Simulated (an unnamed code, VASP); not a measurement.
# How long does r²SCAN take for Lu3ScAs4?

The system is a crystal of composition Lu3ScAs4. A relaxation of cell and atoms at the r²SCAN+rVV10 level (8 atoms, 6×6×6 k mesh) needed 99 s in the unnamed code, on 4 threads of an Arm Neoverse V1.

Starting cell: 8 atoms, space group I-43m, edges of 5.999 Å, angles of 109.5°, 20.77 Å³ per atom. Relaxation of cell and atoms, run with the unnamed code. Settings: plane waves to 500 eV with PAW; a 6×6×6 k mesh; no spin polarisation. r²SCAN+rVV10 took 99 s on 4 threads of an Arm Neoverse V1. Result: relaxed volume 21.31 Å³/atom, no gap.

Another cell: 8 atoms, space group I4/mmm, edges of 5.564, 6.809 and 5.564 Å, angles of 114.1°, 90° and 114.1°, 21.51 Å³ per atom. Single point with forces and stress, computed with VASP 6.6.1. Settings: plane waves to 600 eV with PAW (As, Lu, Sc_sv); a 4×4×4 k mesh; no spin polarisation; PBEsol. Result: no gap, pressure 0.4 GPa, largest force 0.005 eV/Å.

The r²SCAN+rVV10 run was launched with `dft run input.yaml --threads 4 --pin off --max-ram 4608MiB --backend cpu --events-out ev --progress --plain --runs-dir out`.

Each time is the wall time of a single run on a shared host, where other jobs can slow it. The unnamed code was a development build of December 2026, and later builds may differ in speed. Results belong to these settings; their convergence is not shown here.
